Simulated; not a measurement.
# How long does CCSD(T) take for C4H6Cl2O?

C4H6Cl2O (SMILES ClC1(Cl)CCOC1) has 13 atoms, and is taken here as neutral and with spin multiplicity 1. A run at the CCSD(T)/def2-SVP level (136 basis functions) needed 72 s, on 2 threads of an AMD EPYC (Zen 3).

Neighbour distances: C–Cl 1.79 to 1.81 Å, C–O 1.41 to 1.43 Å, C–C 1.53 Å, C–H 1.10 to 1.11 Å. Single points, computed with an electronic-structure code. Each run used 2 threads of an AMD EPYC (Zen 3).
- MP2 (def2-TZVPP, 323 functions; 15 frozen orbitals): 33 s; energy −1150.20391 hartree, correlation energy −1.28587 hartree
- CCSD(T) (def2-SVP, 136 functions; 15 frozen orbitals): 72 s; energy −1149.43751 hartree, correlation energy −1.09906 hartree

No ratio is drawn from the two times, since the runs differ in settings.

Another geometry was used too. Neighbour distances: C–Cl 1.78 Å, C–O 1.40 to 1.41 Å, C–C 1.53 to 1.55 Å, C–H 1.09 to 1.10 Å. Single point, run with an electronic-structure code. Settings: def2-SVP (136 functions); no search from other starts. r²SCAN-D4 took 4.8 s on 2 threads of an AMD EPYC (Zen 3). Result: energy −1150.99431 hartree, HOMO–LUMO gap 5.94 eV.

The CCSD(T)/def2-SVP run was launched with `dft run input.yaml --threads 2 --pin off --max-ram 5220MiB --events-out events.jsonl --progress --plain --runs-dir runs`.

Times are wall-clock times, each measured once on a shared host, where other jobs can slow it. The program was a development build of December 2026, and later builds may differ in speed. Unless noted, its times include a search for a lower state from other starts. Results belong to these settings; their convergence is not shown here.
